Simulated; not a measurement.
# The cost of calculations on AlBSiNH7

AlBSiNH7 has 11 atoms, and is taken here as neutral and with spin multiplicity 1. A run at the CCSD(T)/def2-TZVPP level (244 basis functions) finished in 9.3 min, on 2 threads of an Arm Neoverse V1. Every run below took under ten minutes.

Neighbour distances include: Al–Si 2.70 Å, Al–N 1.77 Å, B–Si 1.86 Å, Al–B 2.22 Å. Single points, computed with an electronic-structure code. Each one ran with 2 threads of an Arm Neoverse V1.

| Method | Basis | Energy (hartree) | Correlation energy (hartree) | HOMO–LUMO gap (eV) | Dipole (D) | Wall time | Notes |
| --- | --- | --- | --- | --- | --- | --- | --- |
| LDA | def2-TZVPP (244 functions) | −612.78323 | – | 3.15 | – | 2.1 s |  |
| revPBE-D4 | def2-TZVPP (244 functions) | −615.66657 | – | 3.27 | – | 3.4 s |  |
| B97M-V | def2-TZVPP (244 functions) | −615.65756 | – | 3.60 | – | 15 s |  |
| r²SCAN-D4 | def2-TZVPP (244 functions) | −615.67990 | – | 3.56 | 1.21 | 8.5 s | also forces |
| BHLYP-D4 | def2-TZVPP (244 functions) | −615.74045 | – | 6.64 | – | 5.5 s |  |
| HSE06-D4 | def2-TZVPP (244 functions) | −615.42733 | – | 4.18 | – | 5.5 s |  |
| PBE0-D4 | def2-TZVPP (244 functions) | −615.44590 | – | 4.94 | – | 4.8 s |  |
| B2PLYP | def2-TZVPP (244 functions) | −615.46442 | – | – | – | 9.5 s | 12 frozen orbitals |
| MP2 | def2-QZVPP (464 functions) | −614.69716 | −0.58363 | – | – | 35 s | 12 frozen orbitals |
| RPA@PBE | def2-TZVPP (244 functions) | −615.02926 | −0.98659 | – | – | 9.5 s | 12 frozen orbitals |
| CCSD(T) | def2-TZVPP (244 functions) | −614.71538 | −0.62209 | – | – | 9.3 min | 12 frozen orbitals |

On like hardware and at like settings, B2PLYP/def2-TZVPP took about 4.6 times as long as LDA/def2-TZVPP, RPA@PBE/def2-TZVPP about 4.6 times and CCSD(T)/def2-TZVPP about 270 times. No ratio to LDA/def2-TZVPP is drawn for r²SCAN-D4/def2-TZVPP or MP2/def2-QZVPP, since the runs differ in settings.

The CCSD(T)/def2-TZVPP run was launched with `dft run in.yaml --threads 2 --pin off --events-out ev --progress --plain --max-ram 4352MiB`.

Each time is the wall time of a single run on a shared host, where other jobs can slow it. The times of the program are those of a development build of December 2026. Unless noted, its times include a search for a lower state from other starts. Results belong to these settings; their convergence is not shown here.
